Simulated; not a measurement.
# Timings for SiH: PBE, full CI and more

SiH has 2 atoms, and is taken here with a charge of −1 and with spin multiplicity 5, which need not be its ground state. A run at the full CI/cc-pVDZ level (23 basis functions) needed 5.0 s, on 1 thread of an AMD EPYC. Every run below took under a minute.

Neighbour distances: Si–H 1.56 Å. Single points, run with an electronic-structure code.

| Method | Basis | Energy (hartree) | Correlation energy (hartree) | Wall time | Hardware | Notes |
| --- | --- | --- | --- | --- | --- | --- |
| PBE | aug-cc-pVDZ (36 functions) | −289.75074 | – | 7.0 s | 1 thread, AMD EPYC | unrestricted |
| B97M-V | aug-cc-pVDZ (36 functions) | −289.82401 | – | 33 s | 1 thread, AMD EPYC | unrestricted |
| r²SCAN | aug-cc-pVDZ (36 functions) | −289.87388 | – | 15 s | 1 thread, AMD EPYC | unrestricted |
| HF | aug-cc-pVDZ (36 functions) | −289.35201 | – | 2.5 s | 1 thread, AMD EPYC | unrestricted |
| B3LYP | aug-cc-pVDZ (36 functions) | −289.91276 | – | 8.5 s | 1 thread, AMD EPYC | unrestricted |
| PBE0 | aug-cc-pVDZ (36 functions) | −289.77667 | – | 6.0 s | 1 thread, AMD EPYC | unrestricted |
| ωB97M-V | aug-cc-pVDZ (36 functions) | −289.85596 | – | 13 s | 1 thread, AMD EPYC | unrestricted |
| B2PLYP | aug-cc-pVDZ (36 functions) | −289.76213 | – | 7.5 s | 1 thread, AMD EPYC | 5 frozen orbitals; unrestricted |
| MP2 | aug-cc-pVDZ (36 functions) | −289.40996 | −0.05795 | 0.30 s | 1 thread, Arm Neoverse V1 | 5 frozen orbitals; unrestricted; density fitting |
| RPA@PBE | aug-cc-pVDZ (36 functions) | −289.49458 | −0.15534 | 19 s | 1 thread, AMD EPYC | 5 frozen orbitals; unrestricted |
| FIC-NEVPT4(SD)(6,7) | def2-SVP (23 functions) | −289.24560 | – | 0.69 s | 1 thread, Arm Neoverse V1 | frozen core; restricted open-shell |
| CCSD(T) | aug-cc-pVDZ (36 functions) | −289.43395 | −0.08194 | 17 s | 1 thread, AMD EPYC | 5 frozen orbitals; unrestricted |
| CCSD(T) | cc-pVTZ (48 functions) | −289.39420 | −0.09514 | 1.3 s | 1 thread, Arm Neoverse V1 | 5 frozen orbitals; unrestricted |
| CCSDT(Q) | aug-cc-pVDZ (36 functions) | −289.43499 | −0.08298 | 26 s | 1 thread, AMD EPYC | 5 frozen orbitals; unrestricted |
| CCSDTQ | STO-3G (10 functions) | −285.50564 | 0.00000 | 0.57 s | 1 thread, Arm Neoverse V1 | 5 frozen orbitals; unrestricted |
| full CI | cc-pVDZ (23 functions) | −289.35353 | – | 5.0 s | 1 thread, AMD EPYC | 5 frozen orbitals; restricted open-shell; also forces |

No ratio to PBE/aug-cc-pVDZ is drawn for the higher levels, because of different hardware or settings or searches for a lower state. The highest filled level lies above zero in at least one run, where the extra charge is then held only by the finite basis. CCSDT(Q)/aug-cc-pVDZ lies 1.04 millihartree below CCSD(T)/aug-cc-pVDZ. The T1 diagnostic reaches 0.080, so coupled cluster is less dependable here than usual. A busy host probably lengthened several of these runs.

The full CI/cc-pVDZ run was launched with `dft run in.yaml --threads 1 --pin off --events-out ev --progress --plain --max-ram 2393MiB`.

Times are wall-clock times, each measured once on a shared host, where other jobs can slow it. The program was a development build of December 2026, and later builds may differ in speed. Unless noted, its times include a search for a lower state from other starts. The results hold for the settings shown, and need not be converged.
